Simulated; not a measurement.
# C11H14O: results and run times by method

C11H14O (SMILES CC(C)CC(=O)c1ccccc1) has 26 atoms, and is taken here as neutral and with spin multiplicity 1. A run at the CCSD(T)/def2-TZVPP level (568 basis functions) took 2.8 min, on one NVIDIA H100 GPU and 4 threads of an AMD EPYC 7R13 (Zen 3). Every run below took under five minutes.

Neighbour distances: C–O 1.21 Å, C–C 1.38 to 1.54 Å, C–H 1.08 to 1.10 Å. Single points, computed with an electronic-structure code. Hardware for each run: one NVIDIA H100 GPU and 4 threads of an AMD EPYC 7R13 (Zen 3).

| Method | Basis | Energy (hartree) | Correlation energy (hartree) | HOMO–LUMO gap (eV) | Dipole (D) | Wall time | Notes |
| --- | --- | --- | --- | --- | --- | --- | --- |
| LDA | def2-TZVPP (568 functions) | −498.50918 | – | 2.94 | – | 2.5 s |  |
| revPBE-D4 | def2-TZVPP (568 functions) | −502.95337 | – | 3.03 | – | 2.6 s |  |
| B97M-V | def2-TZVPP (568 functions) | −503.02908 | – | 3.71 | – | 3.8 s |  |
| r²SCAN-D4 | def2-TZVPP (568 functions) | −502.73636 | – | 3.44 | 3.06 | 3.4 s | also forces |
| HSE06-D4 | def2-TZVPP (568 functions) | −502.41259 | – | 4.75 | – | 3.4 s |  |
| PBE0-D4 | def2-TZVPP (568 functions) | −502.44295 | – | 5.53 | – | 2.6 s |  |
| r²SCAN0-D4 | def2-TZVPP (568 functions) | −502.68340 | – | 5.80 | – | 3.7 s |  |
| B2PLYP | def2-TZVPP (568 functions) | −502.58158 | – | – | – | 4.8 s | 12 frozen orbitals |
| MP2 | def2-QZVPP (1104 functions) | −501.93528 | −2.15433 | – | – | 23 s | 12 frozen orbitals |
| RPA@PBE | def2-TZVPP (568 functions) | −502.89099 | −3.24356 | – | – | 6.5 s | 12 frozen orbitals |
| CCSD(T) | def2-TZVPP (568 functions) | −501.94492 | −2.18542 | – | – | 2.8 min | 12 frozen orbitals |

No ratio to LDA/def2-TZVPP is drawn for the higher levels, because of different settings or a GPU on a shared host.

The CCSD(T)/def2-TZVPP run was launched with `dft run in.yaml --threads 4 --pin off --events-out ev --progress --plain --max-ram 46080MiB --backend cuda --devices 0, --max-vram 37GiB`.

Times are wall-clock times, each measured once on a shared host, where other jobs can slow it. Other jobs may have used the GPU too. The program was a development build of December 2026, and later builds may differ in speed. Unless noted, its times include a search for a lower state from other starts. The results hold for the settings shown, and need not be converged.
